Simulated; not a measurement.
# C2H7SZn at 2 levels of theory: results, times and hardware

C2H7SZn has 11 atoms, and is taken here with a charge of +1 and with spin multiplicity 1. A run at the r²SCAN-D4/def2-SVP level (112 basis functions) finished in 2.1 s, on 2 threads of an Intel Xeon at 2.7 GHz. Every run below took under ten seconds.

Neighbour distances include: Zn–S 2.61 Å, Zn–C 2.40 to 2.41 Å, C–C 1.34 Å, Zn–H 1.47 Å. Single points, run with an electronic-structure code. Hardware for each run: 2 threads of an Intel Xeon at 2.7 GHz.

| Method | Basis | Energy (hartree) | Wall time | Notes |
| --- | --- | --- | --- | --- |
| r²SCAN-D4 | def2-SVP (112 functions) | −2257.19279 | 2.1 s | no search from other starts |
| HF | STO-3G (44 functions) | −2229.04013 | 3.6 s |  |

No ratio is drawn from the two times, since the runs differ in settings.

The r²SCAN-D4/def2-SVP run was launched with `dft run input.yaml --threads 2 --pin off --max-ram 4350MiB --events-out events.jsonl --progress --plain --runs-dir runs`.

Each time is the wall time of a single run on a shared host, where other jobs can slow it. The times of the program are those of a development build of December 2026. Unless noted, its times include a search for a lower state from other starts. The results hold for the settings shown, and need not be converged.
